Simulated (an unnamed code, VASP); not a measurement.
# ScAuSi at 2 levels of theory: results, times and hardware

The system is a crystal of composition ScAuSi. A relaxation of cell and atoms at the r²SCAN level (6 atoms, 12×12×6 k mesh) finished in 4.2 min in the unnamed code, on 1 thread of an Intel Xeon Platinum 8488C (Sapphire Rapids).

Starting cell: 6 atoms, space group P-6m2, edges of 4.212, 4.212 and 6.803 Å, angles of 90°, 90° and 120°, 17.42 Å³ per atom. Relaxation of cell and atoms, computed with the unnamed code. Settings: plane waves to 500 eV with PAW; a 12×12×6 k mesh; no spin polarisation. r²SCAN took 4.2 min on 1 thread of an Intel Xeon Platinum 8488C (Sapphire Rapids). Result: relaxed volume 17.67 Å³/atom, no gap.

The cell is the same as at the start above. Single point with forces, stress and field gradients, run with VASP 6.6.1. Settings: plane waves to 400 eV with PAW (Au, Sc_sv, Si); an 8×8×5 k mesh; no spin polarisation; PBE, with 1 MPI rank on an Intel Xeon Platinum 8488C (Sapphire Rapids). Result: no gap, pressure 3.6 GPa, largest force 0.081 eV/Å.

The r²SCAN run was launched with `dft run input.yaml --threads 1 --pin off --max-ram 2560MiB --backend cpu --events-out ev --progress --plain --runs-dir out`.

Times are wall-clock times, each measured once on a host shared with other jobs, which makes it rough. The times of the unnamed code are those of a development build of December 2026. The results hold for the settings shown, and need not be converged.
